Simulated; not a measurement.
# SiNSeOF at 5 levels of theory: results, times and hardware

SiNSeOF (SMILES O=NF.[Si][Se]) has 5 atoms, and is taken here as neutral and with spin multiplicity 1. A run at the B3LYP-D3(BJ)/def2-TZVPD level (217 basis functions) took 13 s, on 1 thread of an Intel Xeon at 2.7 GHz. Every run below took under a minute.

Neighbour distances: Si–Se 2.12 Å, N–F 1.49 Å, N–O 1.14 Å. No bond of normal length joins NOF and SiSe, which come within 3.07 Å. Single points, computed with an electronic-structure code. Settings: def2-TZVPD (217 functions). Each one ran with 1 thread of an Intel Xeon at 2.7 GHz.

| Method | Energy (hartree) | Wall time |
| --- | --- | --- |
| PBE-D3(BJ) | −2920.17242 | 8.7 s |
| HF | −2917.50570 | 9.3 s |
| B3LYP-D3(BJ) | −2920.93880 | 13 s |
| revPBE0-D4 | −2920.54988 | 13 s |
| ωB97X | −2920.83745 | 33 s |

With matching settings and hardware, ωB97X took about 3.8 times as long as PBE-D3(BJ). No ratio to PBE-D3(BJ) is drawn for B3LYP-D3(BJ), since the runs differ in settings.

The B3LYP-D3(BJ) run was launched with `dft run job.yaml --threads 1 --pin off --max-ram 2610MiB --events-out events.jsonl --progress --plain --runs-dir runs`.

Times are wall-clock times, each measured once on a shared host, where other jobs can slow it. The program was a development build of December 2026, and later builds may differ in speed. Unless noted, its times include a search for a lower state from other starts. The results hold for the settings shown, and need not be converged.
